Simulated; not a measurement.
The cost of calculations on Hf3TiO8

The system is a periodic cell of composition Hf3TiO8. A run at the HSE06 level (12 atoms, 4×4×4 k mesh) took 2.7 min, on one NVIDIA H100 GPU and 2 threads of an AMD EPYC 7R13 (Zen 3). Every run below took under five minutes.

Cell: 12 atoms, space group P1, edges of 5.064, 5.063 and 5.317 Å, angles of 89°, 98.2° and 88.3°, 11.23 Å³ per atom. Single points with forces, stress and bands on a path, run with an electronic-structure code. Settings: no spin polarisation. Each run used one NVIDIA H100 GPU and 2 threads of an AMD EPYC 7R13 (Zen 3).

Method  Basis        k mesh  Gap (eV)  Pressure (GPa)  Largest force (eV/Å)  Wall time  Notes
PBE     PAW, 420 eV  6×6×6   3.16      5.5             0.094                 34 s
r²SCAN  PAW, 500 eV  6×6×6   3.55      0.0             0.004                 46 s
HSE06   PAW, 420 eV  4×4×4   4.82      −0.6            0.288                 2.7 min    also fields on a grid
PBE0    PAW, 420 eV  4×4×4   5.58      −0.6            0.303                 2.1 min    also fields on a grid

No ratio to PBE is drawn for r²SCAN, HSE06 or PBE0, since the runs differ in settings.

Starting cell: 12 atoms, space group P1, edges of 5.107, 5.106 and 5.365 Å, angles of 88.8°, 98.4° and 88.3°, 11.53 Å³ per atom. Relaxation of cell and atoms, run with an electronic-structure code. Settings: plane waves to 500 eV with PAW; a 4×4×4 k mesh; no spin polarisation. r²SCAN took 41 s on one NVIDIA H100 GPU and 2 threads of an AMD EPYC 7R13 (Zen 3). Result: relaxed volume 11.23 Å³/atom, gap 3.55 eV.

Times are wall-clock times, each measured once on a host shared with other jobs, which makes it rough. Other jobs may have used the GPU too. The program was a development build of December 2026, and later builds may differ in speed. Gaps are read on the k mesh, which can miss the band edges. Results belong to these settings; their convergence is not shown here.
